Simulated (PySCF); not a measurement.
# The cost of calculations on C3H11GeP

C3H11GeP (SMILES C[CH](C)[GeH2][PH2]) has 16 atoms, and is taken here as neutral and with spin multiplicity 1. An NMR calculation at the PBE0/pcSseg-1 level (171 basis functions) needed 23 s in PySCF, on 1 thread of an Arm Neoverse V1.

Neighbour distances include: Ge–P 2.31 Å, Ge–C 2.00 Å, C–C 1.52 Å, Ge–H 1.52 Å. NMR calculations with field gradients, run with PySCF 2.14.0 (with in-house routines). Settings: density fitting. Each run used 1 thread of an Arm Neoverse V1.

| Method | Basis | Mean C shielding (ppm) | Mean H shielding (ppm) | HOMO–LUMO gap (eV) | Wall time |
| --- | --- | --- | --- | --- | --- |
| LDA | def2-SVP (147 functions) | 170.9 | 29.46 | 6.02 | 20 s |
| BP86 | pcSseg-1 (171 functions) | 157.8 | 29.84 | 5.98 | 45 s |
| PBE0 | pcSseg-1 (171 functions) | 164.7 | 29.94 | 7.95 | 23 s |

No ratio to LDA/def2-SVP is drawn for PBE0/pcSseg-1, since the runs differ in settings.

Each time is the wall time of a single run on a host shared with other jobs, which makes it rough. Results belong to these settings; their convergence is not shown here.
